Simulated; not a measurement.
# What PBE and PBE0 cost for Ga13Sb11F6

Ga13Sb11F6 has 30 atoms, and is taken here with a charge of −1 and with spin multiplicity 2. A run at the PBE0-D4/def2-SVP level (786 basis functions) finished in 21 s, on one NVIDIA H100 GPU and 11 threads of an AMD EPYC 7R13 (Zen 3). Every run below took under a minute.

Neighbour distances: Sb–Sb 2.88 Å, Ga–Sb 2.55 to 3.15 Å, Ga–Ga 2.90 to 3.05 Å, Ga–F 1.78 to 2.03 Å. Single points, computed with an electronic-structure code. Settings: def2-SVP (786 functions); unrestricted; no search from other starts; density fitting; core potential. Each run used one NVIDIA H100 GPU and 11 threads of an AMD EPYC 7R13 (Zen 3).
- PBE-D4 (started from an earlier run): 9.5 s; energy −28258.45718 hartree
- B97M-V (started from an earlier run): 16 s; energy −28257.51358 hartree
- PBE0-D4: 21 s; energy −28259.02976 hartree

No ratio to PBE-D4 is drawn for B97M-V or PBE0-D4, because of different settings or a start from an earlier run.

The PBE0-D4 run was launched with `dft run in.yaml --threads 11 --pin off --events-out ev --progress --plain --max-ram 110592MiB --backend cuda --devices 0, --max-vram 75GiB`.

Each time is the wall time of a single run on a shared host, where other jobs can slow it. The times of the program are those of a development build of December 2026. Results belong to these settings; their convergence is not shown here.
